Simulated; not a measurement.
WMo2Ge6 at 3 levels of theory: results, times and hardware

The system is a crystal of composition WMo2Ge6. A run at the r²SCAN level (9 atoms, 10×10×10 k mesh) took 3.4 min, on 4 threads of an Arm Neoverse V2. Every run below took under five minutes.

Cell: 9 atoms, space group Fmmm, edges of 8.206, 7.466 and 4.769 Å, angles of 81°, 64° and 35°, 15.40 Å³ per atom. Single points with forces and stress, run with an electronic-structure code. Settings: no spin polarisation. Hardware for each run: 4 threads of an Arm Neoverse V2.

Method  Basis        k mesh    Gap (eV)  Pressure (GPa)  Largest force (eV/Å)  Wall time  Notes
LDA     PAW, 420 eV  10×10×10  none      −9.5            0.121                 2.0 min    also bands on a path, DOS, Bader charges, populations and fields on a grid
PBE     PAW, 420 eV  4×4×4     none      0.0             0.011                 3.2 s
r²SCAN  PAW, 500 eV  10×10×10  none      −4.1            0.118                 3.4 min    also bands on a path, DOS, Bader charges, populations and fields on a grid

No ratio to PBE is drawn for r²SCAN, since the runs differ in settings.

The r²SCAN run was launched with:
    dft run input.yaml --threads 4 --pin off --max-ram 8192MiB --backend cpu --events-out ev --progress --plain --runs-dir out

Times are wall-clock times, each measured once on a shared host, where other jobs can slow it. The program was a development build of December 2026, and later builds may differ in speed. The results hold for the settings shown, and need not be converged.
